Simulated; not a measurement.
# C3H11NZr at 2 levels of theory: results, times and hardware

C3H11NZr has 16 atoms, and is taken here with a charge of +1 and with spin multiplicity 2. A run at the PBE0/def2-SVPD level (202 basis functions) needed 42 s, on 2 threads of an Arm Neoverse V2. Every run below took under a minute.

Neighbour distances: Zr–N 2.02 Å, Zr–C 2.22 to 2.23 Å, N–H 1.02 Å, C–H 1.10 to 1.11 Å. Single point, run with an electronic-structure code. Settings: def2-SVPD (202 functions); unrestricted; core potential. PBE0 took 42 s on 2 threads of an Arm Neoverse V2. Result: energy −222.08992 hartree.

Another geometry was used too. Neighbour distances: Zr–N 2.00 Å, Zr–C 2.21 to 2.29 Å, N–H 0.96 to 1.06 Å, C–H 1.00 to 1.14 Å. The geometry need not be a minimum. Single point with forces, run with an electronic-structure code. Settings: def2-SVP (142 functions); unrestricted; core potential. ωB97M-V took 55 s on 4 threads of an AMD EPYC 7R43 (Zen 3). Result: energy −222.07466 hartree.

The PBE0/def2-SVPD run was launched with `dft run input.yaml --threads 2 --pin off --max-ram 6090MiB --events-out events.jsonl --progress --plain --runs-dir runs`.

Times are wall-clock times, each measured once on a shared host, where other jobs can slow it. The times of the program are those of a development build of December 2026. Unless noted, its times include a search for a lower state from other starts. Results belong to these settings; their convergence is not shown here.
